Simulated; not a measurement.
How long does MP2 take for Ti3Al5?

Ti3Al5 has 8 atoms, and is taken here with a charge of +1 and with spin multiplicity 3, which need not be its ground state. A run at the MP2/def2-TZVP level (320 basis functions) needed 2.9 min, on 4 threads of an Arm Neoverse V1, building on an earlier run. Every run below took under five minutes.

Neighbour distances: Ti–Ti 2.49 to 2.62 Å, Ti–Al 2.58 to 3.27 Å, Al–Al 2.52 to 2.88 Å. Single points, run with an electronic-structure code. Settings: unrestricted; no search from other starts. Each one ran with 4 threads of an Arm Neoverse V1.

Method     Basis                      Energy (hartree)  Correlation energy (hartree)  Wall time  Notes
PBE-D4     def2-TZVP (320 functions)  −3759.06705       –                             39 s       started from an earlier run
r²SCAN-D4  def2-TZVP (320 functions)  −3760.10914       –                             3.7 min    started from an earlier run
HF         STO-3G (99 functions)      −3713.90339       –                             16 s
LC-ωPBE    def2-TZVP (320 functions)  −3759.18140       –                             3.1 min    started from an earlier run
PBE0-D4    def2-TZVP (320 functions)  −3759.12856       –                             2.5 min    started from an earlier run
MP2        def2-TZVP (320 functions)  −3755.74809       −1.24732                      2.9 min    40 frozen orbitals; started from an earlier run

No ratio to PBE-D4/def2-TZVP is drawn for the higher levels, because of a start from an earlier run. ⟨S²⟩ of the unrestricted determinant reaches 6.53, against 2.00 for a pure spin state.

The MP2/def2-TZVP run was launched with:
    dft run in.yaml --threads 4 --pin off --events-out ev --progress --plain --max-ram 6963MiB

Each time is the wall time of a single run on a host shared with other jobs, which makes it rough. The program was a development build of December 2026, and later builds may differ in speed. Results belong to these settings; their convergence is not shown here.
